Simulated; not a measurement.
The cost of calculations on C2H2SSe

C2H2SSe has 6 atoms, and is taken here with a charge of +1 and with spin multiplicity 2. A run at the B97/aug-cc-pVTZ level (247 basis functions) needed 79 s, on 2 threads of an Arm Neoverse V1. Every run below took under five minutes.

Neighbour distances: C–Se 1.89 to 1.99 Å, C–S 1.59 Å, C–C 1.45 Å, C–H 1.09 Å. Single point, run with an electronic-structure code. Settings: 6-31G* (82 functions); unrestricted. PBE0-D3(BJ)-ATM took 5.5 s on 2 threads of an Arm Neoverse V1. Result: energy −2875.97351 hartree.

Another geometry was used too. Neighbour distances: C–Se 1.47 to 1.84 Å, C–S 1.54 Å, C–C 1.89 Å, C–H 0.83 to 1.24 Å. The geometry need not be a minimum. Single point, computed with an electronic-structure code. Settings: aug-cc-pVTZ (247 functions); unrestricted; no search from other starts. B97 took 79 s on 2 threads of an Arm Neoverse V1. Result: energy −2876.47376 hartree.

The B97/aug-cc-pVTZ run was launched with:
    dft run in.yaml --threads 2 --pin off --events-out ev --progress --plain --max-ram 4352MiB

Times are wall-clock times, each measured once on a shared host, where other jobs can slow it. The program was a development build of December 2026, and later builds may differ in speed. Unless noted, its times include a search for a lower state from other starts. Results belong to these settings; their convergence is not shown here.
